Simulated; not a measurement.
# C5H7N2O2 at 2 levels of theory: results, times and hardware

C5H7N2O2 (SMILES Cn1c[nH+]cc1OC=O) has 16 atoms, and is taken here with a charge of +1 and with spin multiplicity 1. A run at the r²SCAN-D4/def2-SVP level (161 basis functions) finished in 1.9 s, on 4 threads of an Arm Neoverse V2. Every run below took under ten seconds.

Neighbour distances include: C–O 1.18 to 1.37 Å, C–N 1.33 to 1.44 Å, C–C 1.37 Å, N–H 1.01 Å. Single points, computed with an electronic-structure code. Each one ran with 4 threads of an Arm Neoverse V2.
- r²SCAN-D4 (def2-SVP, 161 functions; no search from other starts): 1.9 s; energy −453.88391 hartree
- HF (STO-3G, 52 functions): 0.20 s; energy −446.09775 hartree

No ratio is drawn from the two times, since the runs differ in settings.

The r²SCAN-D4/def2-SVP run was launched with `dft run input.yaml --threads 4 --pin off --max-ram 7830MiB --events-out events.jsonl --progress --plain --runs-dir runs`.

Times are wall-clock times, each measured once on a host shared with other jobs, which makes it rough. The times of the program are those of a development build of December 2026. Unless noted, its times include a search for a lower state from other starts. The results hold for the settings shown, and need not be converged.
